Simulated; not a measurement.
# Li5Br4 at 9 levels of theory: results, times and hardware

Li5Br4 has 9 atoms, and is taken here as neutral and with spin multiplicity 2. A run at the RPA@PBE/def2-TZVP level (262 basis functions) needed 35 s, on 4 threads of an Arm Neoverse N1, building on an earlier run.

Neighbour distances: Li–Br 2.34 to 2.88 Å, Li–Li 2.90 to 3.18 Å. Single points, computed with an electronic-structure code. Settings: unrestricted; no search from other starts. Each one ran with 4 threads of an Arm Neoverse N1.

| Method | Basis | Energy (hartree) | Correlation energy (hartree) | Dipole (D) | Wall time | Notes |
| --- | --- | --- | --- | --- | --- | --- |
| PBE-D4 | def2-TZVP (262 functions) | −10333.04554 | – | 3.42 | 19 s | started from an earlier run; also forces |
| revPBE-D4 | def2-TZVP (262 functions) | −10333.81824 | – | – | 17 s | started from an earlier run |
| B97M-V | def2-TZVP (262 functions) | −10332.97784 | – | – | 76 s | started from an earlier run |
| r²SCAN-D4 | def2-TZVP (262 functions) | −10334.63650 | – | – | 45 s | started from an earlier run |
| HF | STO-3G (97 functions) | −10216.08177 | – | – | 2.7 s |  |
| LC-ωPBE | def2-TZVP (262 functions) | −10333.22789 | – | – | 25 s | started from an earlier run |
| PBE0-D4 | def2-TZVP (262 functions) | −10333.43444 | – | – | 40 s | started from an earlier run |
| MP2 | def2-TZVP (262 functions) | −10328.73802 | −1.31008 | – | 35 s | 36 frozen orbitals; started from an earlier run |
| RPA@PBE | def2-TZVP (262 functions) | −10329.40019 | −2.04262 | – | 35 s | 36 frozen orbitals; started from an earlier run |

No ratio to PBE-D4/def2-TZVP is drawn for the higher levels, since the runs differ in settings.

The RPA@PBE/def2-TZVP run was launched with `dft run in.yaml --threads 4 --pin off --events-out ev --progress --plain --max-ram 4787MiB`.

Each time is the wall time of a single run on a shared host, where other jobs can slow it. The program was a development build of December 2026, and later builds may differ in speed. Results belong to these settings; their convergence is not shown here.
